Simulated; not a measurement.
What PBE and r²SCAN cost for HfSi71N96

The system is a supercell of composition HfSi71N96 with a charge of +1 per cell. A run at the r²SCAN level (168 atoms, 1×1×1 k mesh) finished in 2.4 min, on 8 threads of an Arm Neoverse V1.

Cell: 168 atoms, edges of 13.273, 13.273 and 11.705 Å, angles of 90°, 90° and 120°, 10.63 Å³ per atom. Single points with forces, computed with an electronic-structure code. Settings: spin-polarised; total moment held.

Method  Basis                         k mesh         Gap (eV)  Largest force (eV/Å)  Net moment (μB)  Wall time  Hardware                                            Notes
PBE     PAW (an earlier set), 420 eV  2×2×2 shifted  none      0.119                 1.00             47 s       1 × NVIDIA H100 + 4 threads, AMD EPYC 7R13 (Zen 3)  started from an earlier run; also populations, field gradients and analysis of states
r²SCAN  PAW (an earlier set), 500 eV  1×1×1          0.03      0.136                 1.00             2.4 min    8 threads, Arm Neoverse V1
r²SCAN  PAW (an earlier set), 500 eV  1×1×1          0.03      0.136                 1.00             6.1 s      1 × NVIDIA H100 + 4 threads, AMD EPYC 7R13 (Zen 3)

No ratio to PBE is drawn for r²SCAN (CPU) or r²SCAN (GPU), since the runs differ in hardware or settings.

The r²SCAN (CPU) run was launched with:
    dft run input.yaml --threads 8 --pin off --max-ram 19783MiB --backend cpu --events-out ev --progress --plain --runs-dir out

Times are wall-clock times, each measured once on a shared host, where other jobs can slow it. Other jobs may have used the GPU too. The program was a development build of December 2026, and later builds may differ in speed. With spin, its times can include a search for a lower state. Gaps lie between the cell's highest filled and lowest empty level on the k mesh. Results belong to these settings; their convergence is not shown here.
